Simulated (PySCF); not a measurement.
# The cost of calculations on TbN3H9

TbN3H9 has 13 atoms, and is taken here with a charge of +3 and with spin multiplicity 1. A run at the TPSSh level (120 basis functions) finished in 13 s in PySCF, on 2 threads of an Arm Neoverse V1, building on an earlier run. Every run below took under a minute.

Neighbour distances: Tb–N 2.42 Å, N–H 1.05 Å. Single points with forces, computed with PySCF 2.14.0. Settings: Tb lcecp-1-SVP with ECP54, N def2-SVP, H def2-SVP (120 functions); density fitting; 8 f electrons in the core, outside the multiplicity; started from an earlier run. Hardware for each run: 2 threads of an Arm Neoverse V1.
- BLYP: 8.3 s; energy −204.91581 hartree, HOMO–LUMO gap 5.53 eV
- revPBE: 8.4 s; energy −205.00624 hartree, HOMO–LUMO gap 5.75 eV
- M06-L: 14 s; energy −205.01397 hartree, HOMO–LUMO gap 6.67 eV
- TPSSh: 13 s; energy −205.02430 hartree, HOMO–LUMO gap 7.01 eV

No ratio to BLYP is drawn for M06-L or TPSSh, because of a start from an earlier run.

The TPSSh run was launched with `OMP_NUM_THREADS=2 python run.py`.

Times are wall-clock times, each measured once on a host shared with other jobs, which makes it rough. Results belong to these settings; their convergence is not shown here.
